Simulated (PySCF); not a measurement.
# How long does PBE0 take for C6H9ClO?

C6H9ClO (SMILES ClC1CCC1C1CO1) has 17 atoms, and is taken here as neutral and with spin multiplicity 1. A TDDFT calculation at the PBE0/def2-SVPD level (242 basis functions) took 46 s in PySCF, on 1 thread of an Arm Neoverse V2. Every run below took under a minute.

Neighbour distances: C–Cl 1.78 Å, C–O 1.40 Å, C–C 1.46 to 1.54 Å, C–H 1.08 to 1.09 Å. TDDFT calculations with polarisability, computed with PySCF 2.14.0 (with in-house routines). Settings: density fitting. Each one ran with 1 thread of an Arm Neoverse V2.
- HCTH407 (pcseg-1, 161 functions; 3 singlets and 5 triplets; Tamm–Dancoff): 25 s; lowest singlet excitation 6.01 eV, HOMO–LUMO gap 5.97 eV
- PBE0 (def2-SVPD, 242 functions; 6 singlets and 2 triplets; also fields on a grid): 46 s; lowest singlet excitation 7.16 eV, HOMO–LUMO gap 8.42 eV

No ratio is drawn from the two times, since the runs differ in settings.

Times are wall-clock times, each measured once on a host shared with other jobs, which makes it rough. Results belong to these settings; their convergence is not shown here.
